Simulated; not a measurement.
# What HF and r²SCAN cost for CH3BSi

CH3BSi (SMILES [B]=[Si-]C) has 6 atoms, and is taken here with a charge of −1 and with spin multiplicity 2. A run at the r²SCAN-D4/def2-SVPD level (88 basis functions) finished in 3.6 s, on 2 threads of an AMD EPYC 7R43 (Zen 3). Every run below took under ten seconds.

Neighbour distances: Si–C 1.77 Å, B–Si 1.66 Å, C–H 1.07 Å. Single points, computed with an electronic-structure code. Settings: unrestricted. Each run used 2 threads of an AMD EPYC 7R43 (Zen 3).

| Method | Basis | Energy (hartree) | Wall time | Notes |
| --- | --- | --- | --- | --- |
| r²SCAN-D4 | def2-SVPD (88 functions) | −353.85478 | 3.6 s | no search from other starts |
| HF | STO-3G (22 functions) | −348.65645 | 1.4 s |  |

No ratio is drawn from the two times, since the runs differ in settings. The highest filled level lies above zero in at least one run, where the extra charge is then held only by the finite basis. ⟨S²⟩ of the unrestricted determinant reaches 1.75, against 0.75 for a pure spin state.

The r²SCAN-D4/def2-SVPD run was launched with `dft run input.yaml --threads 2 --pin off --max-ram 4350MiB --events-out events.jsonl --progress --plain --runs-dir runs`.

Times are wall-clock times, each measured once on a shared host, where other jobs can slow it. The times of the program are those of a development build of December 2026. Unless noted, its times include a search for a lower state from other starts. The results hold for the settings shown, and need not be converged.
